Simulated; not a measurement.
# What PBE and RPA@PBE cost for Si5H8O14

Si5H8O14 has 27 atoms, and is taken here as neutral and with spin multiplicity 1. A run at the RPA@PBE/def2-SVP level (326 basis functions) took 6.0 s, on one NVIDIA H100 GPU and 2 threads of an AMD EPYC 7R13 (Zen 3), building on an earlier run.

Neighbour distances: Si–Si 2.40 to 2.41 Å, Si–O 1.63 to 1.75 Å, O–H 0.97 to 1.00 Å. No bond of normal length joins Si4H4O10 and SiH4O4, which come within 1.75 Å. Single points, computed with an electronic-structure code. Settings: no search from other starts. Each run used one NVIDIA H100 GPU and 2 threads of an AMD EPYC 7R13 (Zen 3).

| Method | Basis | Energy (hartree) | Correlation energy (hartree) | HOMO–LUMO gap (eV) | Dipole (D) | Wall time | Notes |
| --- | --- | --- | --- | --- | --- | --- | --- |
| PBE-D4 | def2-SVP (326 functions) | −2503.24530 | – | 5.18 | – | 4.3 s | started from an earlier run |
| r²SCAN-D4 | def2-TZVP (667 functions) | −2506.34854 | – | 6.06 | 4.56 | 12 s | density fitting; started from an earlier run; also forces |
| HF | STO-3G (123 functions) | −2466.92302 | – | 17.85 | – | 3.8 s |  |
| PBE0-D4 | def2-SVP (326 functions) | −2503.36096 | – | 7.93 | – | 4.4 s | started from an earlier run |
| MP2 | def2-SVP (326 functions) | −2500.04040 | −3.04328 | – | – | 5.5 s | 39 frozen orbitals; started from an earlier run |
| RPA@PBE | def2-SVP (326 functions) | −2501.26356 | −4.47965 | – | – | 6.0 s | 39 frozen orbitals; started from an earlier run |

No ratio to PBE-D4/def2-SVP is drawn for the higher levels, because of different settings or a start from an earlier run.

The RPA@PBE/def2-SVP run was launched with `dft run in.yaml --threads 2 --pin off --events-out ev --progress --plain --max-ram 32768MiB --backend cuda --devices 0, --max-vram 18GiB`.

Each time is the wall time of a single run on a host shared with other jobs, which makes it rough. Other jobs may have used the GPU too. The program was a development build of December 2026, and later builds may differ in speed. Results belong to these settings; their convergence is not shown here.
